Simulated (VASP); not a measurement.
# Pd (Fm-3m) in VASP: settings compared, part 2 of 2

VASP 6.6.1. Earlier steps stand in the parts before.

## 4. Elastic constants, revpbe exchange, lda correlation

Input file INCAR:

```
PREC = Accurate
ENCUT = 500
EDIFF = 1E-8
ISMEAR = -1
SIGMA = 0.15
LREAL = False
LASPH = True
NELM = 120
ALGO = Normal
ISIF = 3
LWAVE = False
LCHARG = False
GGA = LIBXC
LIBXC1 = GGA_X_PBE_R
LIBXC2 = LDA_C_PW
IBRION = 6
NFREE = 2
POTIM = 0.015
NSW = 1
GGA_COMPAT = False
```

Input file KPOINTS:

```
regular mesh
0
Gamma
  16 16 16
```

Input file POSCAR:

```
Pd
1.0
    0.0000000000      1.9465000000      1.9465000000
    1.9465000000      0.0000000000      1.9465000000
    1.9465000000      1.9465000000      0.0000000000
Pd
1
Direct
    0.0000000000      0.0000000000      0.0000000000
```

Potentials or basis: VASP PAW PBE potentials, release 64 (Pd).

Run with:

```
> cat potpaw_PBE.64/Pd/POTCAR > POTCAR
> mpirun -np 1 vasp_std > vasp.out
```

OUTCAR:

```text
PREC = Accurate
   ENCUT = 500
   EDIFF = 1E-8
   ISMEAR = -1
   LREAL = False
   LASPH = True
   NELM = 120
   ISIF = 3
   GGA = LIBXC
   IBRION = 6
   NFREE = 2
   POTIM = 0.015
   NSW = 1

 ion  position               nearest neighbor table
   1  0.000  0.000  0.000-

  LATTYP: Found a face centered cubic cell.
 ALAT       =     3.8930000000

  Lattice vectors:

 A1 = (   0.0000000000,   1.9465000000,   1.9465000000)
 A2 = (   1.9465000000,   0.0000000000,   1.9465000000)
 A3 = (   1.9465000000,   1.9465000000,   0.0000000000)

Analysis of symmetry for initial positions (statically):
=====================================================================
 Subroutine PRICEL returns:
 Original cell was already a primitive cell.

 Routine SETGRP: Setting up the symmetry group for a
 face centered cubic supercell.

 Subroutine GETGRP returns: Found 48 space group operations
 (whereof 48 operations were pure point group operations)
 out of a pool of 48 trial point group operations.

The static configuration has the point symmetry O_h .

Analysis of symmetry for dynamics (positions and initial velocities):
=====================================================================
 Subroutine PRICEL returns:
 Original cell was already a primitive cell.

 Routine SETGRP: Setting up the symmetry group for a
 face centered cubic supercell.

 Subroutine GETGRP returns: Found 48 space group operations
 (whereof 48 operations were pure point group operations)
 out of a pool of 48 trial point group operations.

The dynamic configuration has the point symmetry O_h .

 Subroutine INISYM returns: Found 48 space group operations
 (whereof 48 operations are pure point group operations),
 and found     1 'primitive' translations

----------------------------------------------------------------------------------------

                                     Primitive cell

  volume of cell :      14.7500

  direct lattice vectors                    reciprocal lattice vectors
     0.000000000  1.946500000  1.946500000    -0.256871307  0.256871307  0.256871307
     1.946500000  0.000000000  1.946500000     0.256871307 -0.256871307  0.256871307
     1.946500000  1.946500000  0.000000000     0.256871307  0.256871307 -0.256871307

  length of vectors
     2.752766699  2.752766699  2.752766699     0.444914156  0.444914156  0.444914156

  position of ions in fractional coordinates (direct lattice)
     0.000000000  0.000000000  0.000000000

  ion indices of the primitive-cell ions
   primitive index   ion index
                 1           1

----------------------------------------------------------------------------------------

 KPOINTS: regular mesh

Automatic generation of k-mesh.
 Grid dimensions read from file:
 generate k-points for:   16   16   16

 Generating k-lattice:

  Cartesian coordinates                     Fractional coordinates (reciprocal lattice)
[... 214 lines left out ...]

 val. band max:       10.2106857620   @ k =  -0.3750  -0.8125  -0.5625
 cond. band min:      10.2138237703   @ k =  -0.4375  -0.8750  -0.5625
 fundamental gap:      0.0031380083
 Fermi energy:        10.2111346645

 k-point     1 :       0.0000    0.0000    0.0000
  band No.  band energies     occupation
      1       3.2152      2.00000
      2       7.2176      2.00000
      3       7.2176      2.00000
      4       7.3565      2.00000
      5       8.7935      1.99984
      6       8.9394      1.99958
      7      27.8025      0.00000
      8      32.3963      0.00000
      9      32.7500      0.00000
[... 265 lines left out ...]
 k-point    24 :      -0.0625    0.0625    0.0000
  band No.  band energies     occupation
      1       3.5897      2.00000
      2       7.0840      2.00000
      3       7.3368      2.00000
      4       7.5078      2.00000
      5       8.6658      1.99993
      6       8.9553      1.99954
      7      28.1871      0.00000
      8      30.7172      0.00000
      9      32.5090      0.00000

 [... further k-points ...]

[... ionic steps 4 to 12 ...]

--------------------------------------- Ionic step       13  -------------------------------------------

 number of electron       9.9999999 magnetization

------------------------ aborting loop because EDIFF is reached ----------------------------------------
[... 65 lines left out ...]
--------------------------------------- Ionic step       15  -------------------------------------------

 number of electron       9.9999999 magnetization

 Free energy of the ion-electron system (eV)
  ---------------------------------------------------
  ext. energy  EPLUGINS =         0.00000000
  ---------------------------------------------------
  free energy    TOTEN  =        -3.38375705 eV

  energy without entropy =       -3.26610313  energy(sigma->0) =       -3.32493009

 E-fermi :   9.9550     XC(G=0): -12.8220

 val. band max:        9.9394597450   @ k =   0.5000   0.2500   0.0000
 cond. band min:       9.9632420142   @ k =  -0.4375   0.3750   0.0625
 fundamental gap:      0.0237822692
 Fermi energy:         9.9550321423

 k-point     1 :       0.0000    0.0000    0.0000
  band No.  band energies     occupation
      1       3.0737      2.00000
      2       7.0754      2.00000
      3       7.0754      2.00000
      4       7.0754      2.00000
      5       8.6402      1.99969
      6       8.6402      1.99969
      7      27.5364      0.00000
      8      32.1620      0.00000
      9      32.1620      0.00000
[... 304 lines left out ...]
  FREE ENERGIE OF THE ION-ELECTRON SYSTEM (eV)
  ---------------------------------------------------
  free  energy   TOTEN  =        -3.3837570508 eV

  energy  without entropy=       -3.2661031290  energy(sigma->0) =       -3.32493009

 INTERNAL STRAIN TENSORS FROM STRAINED CELLS
 ============================================

 INTERNAL STRAIN TENSOR FOR ION    1 for displacements in x,y,z  (eV/Angst):
          X           Y           Z          XY          YZ          ZX
  --------------------------------------------------------------------------------
  x    -0.00000     0.00000    -0.00000     0.00000     0.00000     0.00000
  y     0.00000     0.00000     0.00000     0.00000    -0.00000     0.00000
  z     0.00000     0.00000     0.00000     0.00000     0.00000     0.00000

 INTERNAL STRAIN TENSORS FROM DISPLACED ATOMS
 ============================================

 INTERNAL STRAIN TENSOR FOR ION    1 for displacements in x,y,z  (eV/Angst):
          X           Y           Z          XY          YZ          ZX
  --------------------------------------------------------------------------------
  x     0.00000     0.00000     0.00000     0.00000     0.00000     0.00000
  y     0.00000     0.00000     0.00000     0.00000     0.00000     0.00000
  z     0.00000     0.00000     0.00000     0.00000     0.00000     0.00000

 Eigenvectors and eigenvalues of the dynamical matrix
 ----------------------------------------------------

   1 f/i=    0.000000 THz     0.000000 2PiTHz    0.000000 cm-1     0.000000 meV
             X         Y         Z           dx          dy          dz
      0.000000  0.000000  0.000000     0.820938    0.571018    0.000000

   2 f/i=    0.000000 THz     0.000000 2PiTHz    0.000000 cm-1     0.000000 meV
             X         Y         Z           dx          dy          dz
      0.000000  0.000000  0.000000    -0.571018    0.820938    0.000000

   3 f/i=    0.000000 THz     0.000000 2PiTHz    0.000000 cm-1     0.000000 meV
             X         Y         Z           dx          dy          dz
      0.000000  0.000000  0.000000     0.000000    0.000000    1.000000

--------------------------------------------------------------------------------------------------------

 ELASTIC MODULI CONTR FROM IONIC RELAXATION (kBar)
 Direction    XX          YY          ZZ          XY          YZ          ZX
 --------------------------------------------------------------------------------
 XX           0.0000      0.0000      0.0000      0.0000      0.0000      0.0000
 YY           0.0000      0.0000      0.0000      0.0000      0.0000      0.0000
 ZZ           0.0000      0.0000      0.0000      0.0000      0.0000      0.0000
 XY           0.0000      0.0000      0.0000      0.0000      0.0000      0.0000
 YZ           0.0000      0.0000      0.0000      0.0000      0.0000      0.0000
 ZX           0.0000      0.0000      0.0000      0.0000      0.0000      0.0000
 --------------------------------------------------------------------------------

 TOTAL ELASTIC MODULI (kBar)
 Direction    XX          YY          ZZ          XY          YZ          ZX
 --------------------------------------------------------------------------------
 XX        2480.5448   1886.6126   1886.6126     -0.0000     -0.0000      0.0000
 YY        1886.6126   2480.5448   1886.6126     -0.0000      0.0000      0.0000
 ZZ        1886.6126   1886.6126   2480.5448     -0.0000      0.0000      0.0000
 XY          -0.0000     -0.0000     -0.0000    930.5826      0.0000     -0.0000
 YZ          -0.0000      0.0000      0.0000      0.0000    930.5826      0.0000
 ZX           0.0000      0.0000      0.0000     -0.0000      0.0000    930.5826
 --------------------------------------------------------------------------------
```

OSZICAR:

```text
N       E                     dE             d eps       ncg     rms          rms(c)
DAV:   1     0.406797741492E+02    0.40680E+02   -0.52679E+03  2626   0.101E+03
DAV:   2    -0.310977169756E+01   -0.43790E+02   -0.42365E+02  2735   0.194E+02
[... 161 lines left out ...]
DAV:   1    -0.337976051583E+01    0.39965E-02   -0.50516E+00  2610   0.172E+01    0.788E-02
DAV:   2    -0.338381121208E+01   -0.40507E-02   -0.39738E-02  2716   0.225E+00    0.485E-02
DAV:   3    -0.338375828733E+01    0.52925E-04   -0.61674E-04  3162   0.249E-01    0.375E-03
DAV:   4    -0.338375711174E+01    0.11756E-05   -0.50904E-06  3015   0.229E-02    0.190E-03
DAV:   5    -0.338375707433E+01    0.37410E-07   -0.95623E-08  3359   0.313E-03    0.863E-04
DAV:   6    -0.338375704566E+01    0.28673E-07   -0.15855E-08  2511   0.124E-03    0.298E-05
DAV:   7    -0.338375705076E+01   -0.50984E-08   -0.58776E-10  1520   0.242E-04
  15 F= -.33837571E+01 E0= -.33249301E+01  d E =-.117654E+00
```

stdout:

```text
POSCAR found type information on POSCAR Pd
 POSCAR found :  1 types and       1 ions
 scaLAPACK will be used
 -----------------------------------------------------------------------------
|                                                                             |
|                                                                             |
|     You enforced a specific xc type in the INCAR file but a different       |
|     I HOPE YOU KNOW WHAT YOU ARE DOING!                                     |
|                                                                             |
 -----------------------------------------------------------------------------

 LDA part: xc-table for (None,None), standard interpolation
 POSCAR, INCAR and KPOINTS ok, starting setup
 FFT: planning ... GRIDC
 FFT: planning ... GRID_SOFT
 FFT: planning ... GRID
 WAVECAR not read
 entering main loop
 Found     1 degrees of freedom:
 Adding 6 more for cell shape distortion
 Finite differences POTIM= 0.01500 DOF=   7
 bond charge predicted
 Finite differences progress:
 bond charge predicted
 Finite differences progress:
 bond charge predicted
 Finite differences progress:
 bond charge predicted
 Finite differences progress:
 bond charge predicted
 Finite differences progress:
 bond charge predicted
 Finite differences progress:
 bond charge predicted
 Finite differences progress:
 bond charge predicted
 Finite differences progress:
 bond charge predicted
 Finite differences progress:
 bond charge predicted
 Finite differences progress:
 bond charge predicted
 Finite differences progress:
 bond charge predicted
 Finite differences progress:
 bond charge predicted
 Finite differences progress:
 bond charge predicted
 Finite differences progress:
```

It took 8.5 min on 1 thread of Intel Xeon Platinum 8488C (Sapphire Rapids), shared host; peak memory 0.4 GiB.

Results:

```yaml
Elastic_constants_C11_C12_C44: 276, 217, 93 GPa
Voigt_bulk_modulus: 237 GPa
```

Elastic tensor in Voigt notation (GPa, in the Cartesian axes of the cell as first typed):
```
276 217 217   0   0   0
217 276 217   0   0   0
217 217 276   0   0   0
  0   0   0  93   0   0
  0   0   0   0  93   0
  0   0   0   0   0  93
```

Clamped-ion elastic tensor (GPa):
```
276 217 217   0   0   0
217 276 217   0   0   0
217 217 276   0   0   0
  0   0   0  93   0   0
  0   0   0   0  93   0
  0   0   0   0   0  93
```

Note on the elastic constants: the cell is under a pressure of 28.1 GPa, the mean of the first three numbers on the first "in kB" line of OUTCAR. By convention, VASP's IBRION = 6 tables give the curvature of the energy in logarithmic strain, while the moduli and stability follow from the slopes of stress against strain. In a stressed cell the two differ by the pressure in the nine constants of the upper-left block (C11, C12, …, C33). So 28.1 GPa was added to those nine, and the others, such as C44, are unchanged. That makes C11 276 GPa in place of 248, and the Voigt bulk modulus 237 GPa in place of 208. The table in the OUTCAR excerpt is as VASP printed it.

Caveat: the cell is under stress, which shifts elastic constants; the PAW data sets were made with another functional, which shifts forces and pressure a little.

## 5. The runs side by side

| task | level | k mesh | cutoff (eV) | smearing | tolerance level | purpose | dipole correction | ions in elastic constants | V0 of scaled cells (Å³/atom) | B0 (GPa) |
| --- | --- | --- | --- | --- | --- | --- | --- | --- | --- | --- |
| equation of state | rSCAN | 16 × 16 × 16 | 320 | methfessel-paxton 0.1 eV | standard | equation of state | - | - | 14.94 | 187 |
| equation of state | rSCAN | 23 × 23 × 23 | 650 | methfessel-paxton 0.05 eV | standard | equation of state | - | - | 14.92 | 187 |
| elastic constants | revpbe exchange, lda correlation | 16 × 16 × 16 | 500 | fermi-dirac 0.15 eV | - | - | no | relaxed | - | - |

Alike in all rows: potentials or basis VASP PAW PBE potentials, release 64 (Pd); no spin polarisation; cell as given.

Caveats: the PAW data sets were made with another functional, which shifts forces and pressure a little; the cell is under stress, which shifts elastic constants (at least some runs).

Total energies depend on the potentials used, so only differences within one code and one set of settings carry meaning.
